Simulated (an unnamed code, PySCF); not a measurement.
# C5H4FNS: results and run times by method

C5H4FNS (SMILES C=C(F)c1cncs1) has 12 atoms, and is taken here as neutral and with spin multiplicity 1. An NMR calculation at the PBE0/pcSseg-1 level (163 basis functions) finished in PySCF.

Neighbour distances include: C–S 1.73 to 1.74 Å, C–F 1.35 Å, C–N 1.28 to 1.35 Å, C–C 1.33 to 1.44 Å. Single points, run with the unnamed code. Each one ran with 4 threads of an Arm Neoverse V1.
- r²SCAN-D4 (def2-SVP, 136 functions; no search from other starts): 2.1 s; energy −745.10020 hartree
- HF (STO-3G, 48 functions): 0.20 s; energy −734.24474 hartree

No ratio is drawn from the two times, since the runs differ in settings.

Neighbour distances include: C–S 1.73 to 1.74 Å, C–F 1.35 Å, C–N 1.28 to 1.35 Å, C–C 1.33 to 1.44 Å. NMR calculation with field gradients and fields on a grid, computed with PySCF 2.14.0 (with in-house routines). Settings: pcSseg-1 (163 functions); density fitting; PBE0. Result: mean C shielding 45.0 ppm, mean H shielding 25.04 ppm, HOMO–LUMO gap 5.21 eV.

The r²SCAN-D4/def2-SVP run was launched with `dft run input.yaml --threads 4 --pin off --max-ram 7830MiB --events-out events.jsonl --progress --plain --runs-dir runs`.

Each time is the wall time of a single run on a shared host, where other jobs can slow it. The times of the unnamed code are those of a development build of December 2026. Unless noted, its times include a search for a lower state from other starts. The results hold for the settings shown, and need not be converged.
